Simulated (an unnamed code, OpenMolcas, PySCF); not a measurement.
GaCl3 at 12 levels of theory: results, times and hardware

GaCl3 has 4 atoms, and is taken here with a charge of −1 and with spin multiplicity 2. A run at the CCSD(T)/def2-SVP level (86 basis functions) needed 11 s in the unnamed code, on 1 thread of an Arm Neoverse V1.

Neighbour distances: Ga–Cl 2.30 Å. Single points, run with the unnamed code. Settings: def2-SVP (86 functions); unrestricted. Each run used 1 thread of an Arm Neoverse V1.

Method   Energy (hartree)  Correlation energy (hartree)  Wall time  Notes
PBE      −3304.13752       –                             3.3 s
SVWN5    −3297.52947       –                             1.7 s
r²SCAN   −3304.91567       –                             11 s
HF       −3301.29448       –                             1.9 s
B3LYP    −3305.08628       –                             5.4 s
PBE0-D4  −3304.30117       –                             5.7 s
ωB97M-V  −3304.83827       –                             22 s
B2PLYP   −3304.18313       –                             7.5 s      24 frozen orbitals
MP2      −3301.88167       −0.58718                      2.3 s      24 frozen orbitals
RPA@PBE  −3302.15232       −0.91057                      5.1 s      24 frozen orbitals
CCSD(T)  −3301.92168       −0.62720                      11 s       24 frozen orbitals

No ratio to PBE is drawn for the higher levels, because of different settings or searches for a lower state. MP2 gives 94 % of the correlation energy of CCSD(T).

Another geometry was used too. Neighbour distances: Ga–Cl 2.11 Å. Single points, run with PySCF 2.14.0. Settings: aug-cc-pVDZ (117 functions); unrestricted.

Method  Energy (hartree)  Notes
PBE     −3304.77261
r²SCAN  −3305.52624
PBE0    −3304.92502
B2PLYP  −3304.79538       24 frozen orbitals

The highest filled level lies above zero in at least one run, where the extra charge is then held only by the finite basis.

The geometry is the same as just above. Single points, computed with OpenMolcas 26.06. Settings: aug-cc-pVDZ (117 functions); unrestricted. Each one ran with 1 thread of an Intel Xeon Platinum 8259CL (Cascade Lake).

Method  Energy (hartree)
PBE     −3304.77261
r²SCAN  −3305.52613
HF      −3301.90213
PBE0    −3304.92502

The highest filled level lies above zero in at least one run, where the extra charge is then held only by the finite basis.

The CCSD(T)/def2-SVP run was launched with:
    dft run job.yaml --threads 1 --pin off --max-ram 3480MiB --events-out events.jsonl --progress --plain --runs-dir runs

Times are wall-clock times, each measured once on a host shared with other jobs, which makes it rough. The unnamed code was a development build of December 2026, and later builds may differ in speed. Unless noted, its times include a search for a lower state from other starts. Results belong to these settings; their convergence is not shown here.
